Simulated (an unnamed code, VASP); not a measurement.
How long does r²SCAN take for Cs2S3?

The system is a crystal of composition Cs2S3. A relaxation of cell and atoms at the r²SCAN+rVV10 level (10 atoms, 6×6×6 k mesh) took 2.3 min in the unnamed code, on 4 threads of an Arm Neoverse V1.

Starting cell: 10 atoms, space group I4/mmm, edges of 8.731 Å, angles of 137.1°, 137.1° and 62.2°, 30.42 Å³ per atom. Relaxation of cell and atoms, run with the unnamed code. Further output: fields on a grid. Settings: plane waves to 500 eV with PAW; a 6×6×6 k mesh; no spin polarisation. r²SCAN+rVV10 took 2.3 min on 4 threads of an Arm Neoverse V1. Result: relaxed volume 31.61 Å³/atom, no gap.

The cell is the same as at the start above. Single point with forces and stress, computed with VASP 6.6.1. Settings: plane waves to 500 eV with PAW (Cs_sv, S); a 4×4×4 k mesh; no spin polarisation; PBEsol. Result: no gap, pressure 0.0 GPa, largest force 0.132 eV/Å.

The r²SCAN+rVV10 run was launched with:
    dft run input.yaml --threads 4 --pin off --max-ram 4608MiB --backend cpu --events-out ev --progress --plain --runs-dir out

Times are wall-clock times, each measured once on a shared host, where other jobs can slow it. The unnamed code was a development build of December 2026, and later builds may differ in speed. Results belong to these settings; their convergence is not shown here.
